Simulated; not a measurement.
SiH5O2Cl at 2 levels of theory: results, times and hardware

SiH5O2Cl has 9 atoms, and is taken here as neutral and with spin multiplicity 1. A geometry optimisation at the PBE0/def2-SVP level (89 basis functions) needed 10 s, on 2 threads of an AMD EPYC 9R45 (Zen 5). Every run below took under a minute.

Neighbour distances at the start: Si–O 1.65 to 1.73 Å, Cl–H 1.31 Å, Si–H 1.48 to 1.49 Å, O–H 0.96 to 0.97 Å. No bond of normal length joins SiH4O2 and HCl, which come within 2.26 Å. Geometry optimisation, run with an electronic-structure code. Settings: def2-SVP (89 functions); unrestricted. PBE0 took 10 s on 2 threads of an AMD EPYC 9R45 (Zen 5). Result: energy −902.44479 hartree, dipole 1.96 D.

Neighbour distances at the start: Si–O 1.67 to 1.68 Å, Cl–H 1.34 Å, Si–H 1.47 to 1.51 Å, O–H 0.97 Å. No bond of normal length joins SiH4O2 and HCl, which come within 1.86 Å. Geometry optimisation, computed with an electronic-structure code. Settings: def2-SVP (89 functions). PBE-D4 took 32 s on 2 threads of an Arm Neoverse V1. Result: energy −902.37178 hartree, dipole 5.03 D.

The PBE0 run was launched with:
    dft run input.yaml --threads 2 --pin off --max-ram 3072MiB --backend cpu --events-out ev --progress --plain --runs-dir out

Times are wall-clock times, each measured once on a host shared with other jobs, which makes it rough. The times of the program are those of a development build of December 2026. Unless noted, its times include a search for a lower state from other starts. The results hold for the settings shown, and need not be converged.
